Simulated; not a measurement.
# Timings for H7O3Cl: PBE and r²SCAN

The system is a periodic cell of composition H7O3Cl. A run at the r²SCAN level (22 atoms, 5×4×4 k mesh) finished in 2.3 min, on 1 thread of an Arm Neoverse V2. Every run below took under five minutes.

Cell: 22 atoms, space group P1, edges of 6.137, 6.643 and 6.722 Å, angles of 105.1°, 110.9° and 109.9°, 9.85 Å³ per atom. Single points with forces, stress, populations and field gradients, computed with an electronic-structure code. Settings: a 5×4×4 k mesh; no spin polarisation. Hardware for each run: 1 thread of an Arm Neoverse V2.
- PBE (plane waves to 420 eV with PAW): 56 s; gap 4.23 eV, pressure 0.3 GPa, largest force 0.213 eV/Å
- r²SCAN (plane waves to 500 eV with PAW; also fields on a grid): 2.3 min; gap 4.76 eV, pressure −2.2 GPa, largest force 0.634 eV/Å

No ratio is drawn from the two times, since the runs differ in settings.

The r²SCAN run was launched with `dft run input.yaml --threads 1 --pin off --max-ram 2560MiB --backend cpu --events-out ev --progress --plain --runs-dir out`.

Each time is the wall time of a single run on a shared host, where other jobs can slow it. The times of the program are those of a development build of December 2026. Gaps are read on the k mesh, which can miss the band edges. The results hold for the settings shown, and need not be converged.
